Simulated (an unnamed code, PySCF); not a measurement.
What PBE and CCSD(T) cost for C4H10

C4H10 has 14 atoms, and is taken here as neutral and with spin multiplicity 1. A run at the CCSD(T)/cc-pVQZ level (520 basis functions) needed 15 s in the unnamed code, on one NVIDIA H100 GPU and 5 threads of an AMD EPYC 7R13 (Zen 3).

Neighbour distances: C–C 1.53 Å, C–H 1.09 to 1.10 Å. Single points, run with the unnamed code.

Method         Basis                    Energy (hartree)  Correlation energy (hartree)  HOMO–LUMO gap (eV)  Wall time  Hardware                                            Notes
BLYP           cc-pVQZ (520 functions)  −158.41533        –                             –                   1.9 s      1 × NVIDIA H100 + 5 threads, AMD EPYC 7R13 (Zen 3)
PBE            cc-pVQZ (520 functions)  −158.28391        –                             7.72                6.0 s      1 × NVIDIA H100 + 5 threads, AMD EPYC 7R13 (Zen 3)
r²SCAN         cc-pVQZ (520 functions)  −158.41509        –                             –                   5.5 s      1 × NVIDIA H100 + 5 threads, AMD EPYC 7R13 (Zen 3)
HF             cc-pVTZ (260 functions)  −157.35571        –                             –                   8.0 s      1 thread, AMD EPYC 7R13 (Zen 3)                     unrestricted
HSE06          cc-pVQZ (520 functions)  −158.30774        –                             –                   2.1 s      1 × NVIDIA H100 + 5 threads, AMD EPYC 7R13 (Zen 3)
PBE0           cc-pVQZ (520 functions)  −158.31845        –                             9.82                4.5 s      1 × NVIDIA H100 + 5 threads, AMD EPYC 7R13 (Zen 3)
ωB97M-V        cc-pVQZ (520 functions)  −158.41458        –                             13.36               7.5 s      1 × NVIDIA H100 + 5 threads, AMD EPYC 7R13 (Zen 3)
B2PLYP         cc-pVQZ (520 functions)  −158.37282        –                             –                   3.1 s      1 × NVIDIA H100 + 5 threads, AMD EPYC 7R13 (Zen 3)  4 frozen orbitals
RPA@PBE        cc-pVQZ (520 functions)  −158.64369        −1.31624                      –                   3.2 s      1 × NVIDIA H100 + 5 threads, AMD EPYC 7R13 (Zen 3)  4 frozen orbitals
MRCISD+Q(8,8)  cc-pVDZ (106 functions)  −157.96461        –                             –                   3.9 s      1 × NVIDIA H100 + 5 threads, AMD EPYC 7R13 (Zen 3)  frozen core
CCSD(T)        cc-pVQZ (520 functions)  −158.20358        −0.83780                      –                   15 s       1 × NVIDIA H100 + 5 threads, AMD EPYC 7R13 (Zen 3)  4 frozen orbitals
BCCD(T)        cc-pVQZ (520 functions)  −158.20375        −0.83798                      –                   16 s       1 × NVIDIA H100 + 5 threads, AMD EPYC 7R13 (Zen 3)  4 frozen orbitals
CCSDT(Q)       cc-pVDZ (106 functions)  −157.98319        −0.67282                      –                   45 s       1 × NVIDIA H100 + 5 threads, AMD EPYC 7R13 (Zen 3)  4 frozen orbitals
CCSDTQ         STO-3G (30 functions)    −155.74792        −0.28263                      –                   14 s       1 × NVIDIA H100 + 5 threads, AMD EPYC 7R13 (Zen 3)  4 frozen orbitals

No ratio to PBE/cc-pVQZ is drawn for the higher levels, because of different settings or a GPU on a shared host.

Neighbour distances: C–C 1.53 Å, C–H 1.09 to 1.10 Å. Single points, run with PySCF 2.14.0.

Method   Basis                     Energy (hartree)  Correlation energy (hartree)  HOMO–LUMO gap (eV)  Dipole (D)  Notes
PBE      cc-pVDZ (106 functions)   −158.21284        –                             8.56                0.11
r²SCAN   cc-pVDZ (106 functions)   −158.35033        –                             9.50                0.10
B3LYP    cc-pVDZ (106 functions)   −158.45772        –                             10.31               0.11
B2PLYP   cc-pVDZ (106 functions)   −158.25413        –                             –                   –           4 frozen orbitals
MP2      def2-SVP (106 functions)  −157.78551        −0.59630                      –                   –           2 frozen orbitals
CCSD(T)  cc-pVDZ (106 functions)   −157.97987        −0.66990                      –                   –           4 frozen orbitals

Another geometry was used too. Neighbour distances: C–C 1.52 Å, C–H 1.09 to 1.10 Å. Single points, computed with the unnamed code.

Method   Basis                        Energy (hartree)  Correlation energy (hartree)  HOMO–LUMO gap (eV)  Wall time  Hardware                                            Notes
BLYP-D4  def2-TZVPP (264 functions)   −158.42498        –                             7.91                1.3 s      4 threads, Intel Xeon 6975P-C (Granite Rapids)
MP2      cc-pV(Q+d)Z (520 functions)  −158.13025        −0.76436                      –                   9.5 s      1 × NVIDIA H100 + 2 threads, AMD EPYC 7R13 (Zen 3)  4 frozen orbitals

No cost ratio is given, since the runs differ in hardware and settings.

Neighbour distances at the start: C–C 1.53 Å, C–H 1.11 Å. Geometry optimisations, run with the unnamed code.

Method     Basis                       Energy (hartree)  Dipole (D)  Wall time  Hardware
PBE-D4     def2-SVP (106 functions)    −158.10835        0.10        1.6 s      4 threads, Arm Neoverse V2
r²SCAN-D4  def2-TZVPP (264 functions)  −158.40951        0.13        49 s       4 threads, Intel Xeon at 2.5 GHz (Skylake/Cascade Lake)
B3LYP-D4   def2-TZVPP (264 functions)  −158.53838        0.13        58 s       4 threads, Intel Xeon at 2.5 GHz (Skylake/Cascade Lake)

No ratio to PBE-D4/def2-SVP is drawn for r²SCAN-D4/def2-TZVPP or B3LYP-D4/def2-TZVPP, since the runs differ in hardware and settings.

The CCSD(T)/cc-pVQZ run was launched with:
    dft run in.yaml --threads 5 --pin off --events-out ev --progress --plain --max-ram 130560MiB --backend cuda --devices 0, --max-vram 75GiB

Times are wall-clock times, each measured once on a shared host, where other jobs can slow it. Other jobs may have used the GPU too. The times of the unnamed code are those of a development build of December 2026. Unless noted, its times include a search for a lower state from other starts. Results belong to these settings; their convergence is not shown here.
